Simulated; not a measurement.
# CH3BFGa at 2 levels of theory: results, times and hardware

CH3BFGa (SMILES FB=[CH][GaH2]) has 7 atoms, and is taken here as neutral and with spin multiplicity 1. A run at the CCSD(T)/def2-TZVP level (159 basis functions) finished in 48 s, on 2 threads of an Arm Neoverse V1. Every run below took under a minute.

Neighbour distances include: Ga–C 1.93 Å, B–F 1.28 Å, B–C 1.38 Å, Ga–H 1.57 Å. Single points, run with an electronic-structure code. Each one ran with 2 threads of an Arm Neoverse V1.

| Method | Basis | Energy (hartree) | Correlation energy (hartree) | HOMO–LUMO gap (eV) | Dipole (D) | Wall time | Notes |
| --- | --- | --- | --- | --- | --- | --- | --- |
| PBE0 | def2-TZVPD (195 functions) | −2089.08383 | – | 5.99 | 0.83 | 5.4 s | also forces |
| CCSD(T) | def2-TZVP (159 functions) | −2087.81572 | −0.76536 | – | – | 48 s | 12 frozen orbitals |

No ratio is drawn from the two times, since the runs differ in settings.

The CCSD(T)/def2-TZVP run was launched with `dft run input.yaml --threads 2 --pin off --max-ram 4350MiB --events-out events.jsonl --progress --plain --runs-dir runs`.

Times are wall-clock times, each measured once on a host shared with other jobs, which makes it rough. The times of the program are those of a development build of December 2026. Unless noted, its times include a search for a lower state from other starts. Results belong to these settings; their convergence is not shown here.
